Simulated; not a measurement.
# Timings for CuSi31: PBE, HSE06 and more

The system is a supercell of composition CuSi31. A run at the HSE06 level (32 atoms, 1×1×1 shifted k mesh) took 62 s, on 8 threads of an Arm Neoverse V2, building on an earlier run.

Cell: 32 atoms, edges of 9.474 Å, angles of 109.5°, 20.46 Å³ per atom. Single points with forces, computed with an electronic-structure code. Settings: a 1×1×1 shifted k mesh; spin-polarised; total moment held. Each one ran with 8 threads of an Arm Neoverse V2.

| Method | Basis | Gap (eV) | Largest force (eV/Å) | Net moment (μB) | Wall time | Notes |
| --- | --- | --- | --- | --- | --- | --- |
| PBE | PAW (an earlier set), 550 eV | 0.20 | 0.012 | 1.00 | 14 s |  |
| r²SCAN | PAW (an earlier set), 500 eV | 0.38 | 0.075 | 1.00 | 15 s |  |
| HSE06 | PAW (an earlier set), 420 eV | – | 0.287 | – | 62 s | started from an earlier run; also populations, field gradients and analysis of states |

No ratio to PBE is drawn for r²SCAN or HSE06, since the runs differ in settings. At one k point in this cell, the results of HSE06 may be off.

The HSE06 run was launched with `dft run input.yaml --threads 8 --pin off --max-ram 19783MiB --backend cpu --events-out ev --progress --plain --runs-dir out`.

Each time is the wall time of a single run on a shared host, where other jobs can slow it. The program was a development build of December 2026, and later builds may differ in speed. With spin, its times can include a search for a lower state. Gaps lie between the cell's highest filled and lowest empty level on the k mesh. The 1×1×1 mesh is coarse, and a denser one would cost more. Results belong to these settings; their convergence is not shown here.
